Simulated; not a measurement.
# What PBE and PBE0 cost for C2H7ClSi

C2H7ClSi has 11 atoms, and is taken here with a charge of −1 and with spin multiplicity 2. A run at the PBE0-D4/def2-TZVPD level (226 basis functions) finished in 21 s, on 4 threads of an Arm Neoverse V2, building on an earlier run. Every run below took under a minute.

Neighbour distances: Si–Cl 2.09 Å, Si–C 1.87 Å, Si–H 1.49 Å, C–H 1.10 Å. Single points, run with an electronic-structure code. Settings: def2-TZVPD (226 functions); unrestricted; no search from other starts; started from an earlier run. Each run used 4 threads of an Arm Neoverse V2.
- PBE-D4: 9.5 s; energy −829.76566 hartree
- r²SCAN-D4: 19 s; energy −830.10418 hartree
- PBE0-D4: 21 s; energy −829.84436 hartree

No ratio to PBE-D4 is drawn for r²SCAN-D4 or PBE0-D4, because of a start from an earlier run. The highest filled level lies above zero in at least one run, where the extra charge is then held only by the finite basis.

The PBE0-D4 run was launched with `dft run in.yaml --threads 4 --pin off --events-out ev --progress --plain --max-ram 3916MiB`.

Each time is the wall time of a single run on a shared host, where other jobs can slow it. The times of the program are those of a development build of December 2026. The results hold for the settings shown, and need not be converged.
